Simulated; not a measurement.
# RuC128 at 3 levels of theory: results, times and hardware

The system is a supercell of composition RuC128 with a charge of +1 per cell. A run at the HSE06 level (129 atoms, 1×1×1 shifted k mesh) took 53 s, on one NVIDIA H100 GPU and 4 threads of an AMD EPYC 7R13 (Zen 3), building on an earlier run. Every run below took under a minute.

Cell: 129 atoms, edges of 10.102 Å, angles of 60°, 5.65 Å³ per atom. Single points with forces, run with an electronic-structure code. Settings: spin-polarised; total moment held. Hardware for each run: one NVIDIA H100 GPU and 4 threads of an AMD EPYC 7R13 (Zen 3).

| Method | Basis | k mesh | Gap (eV) | Largest force (eV/Å) | Net moment (μB) | Wall time | Notes |
| --- | --- | --- | --- | --- | --- | --- | --- |
| PBE | PAW (an earlier set), 420 eV | 2×2×2 shifted | 0.31 | 0.311 | 1.00 | 25 s | started from an earlier run; also populations, field gradients and analysis of states |
| r²SCAN | PAW (an earlier set), 500 eV | 2×2×2 shifted | 0.57 | 0.453 | 1.00 | 11 s |  |
| HSE06 | PAW (an earlier set), 420 eV | 1×1×1 shifted | – | 0.577 | – | 53 s | started from an earlier run; also populations, field gradients and analysis of states |

No ratio to PBE is drawn for r²SCAN or HSE06, since the runs differ in settings. At one k point in this cell, the results of HSE06 may be off.

Times are wall-clock times, each measured once on a shared host, where other jobs can slow it. Other jobs may have used the GPU too. The program was a development build of December 2026, and later builds may differ in speed. With spin, its times can include a search for a lower state. Gaps lie between the cell's highest filled and lowest empty level on the k mesh. The 1×1×1 mesh is coarse, and a denser one would cost more. Results belong to these settings; their convergence is not shown here.
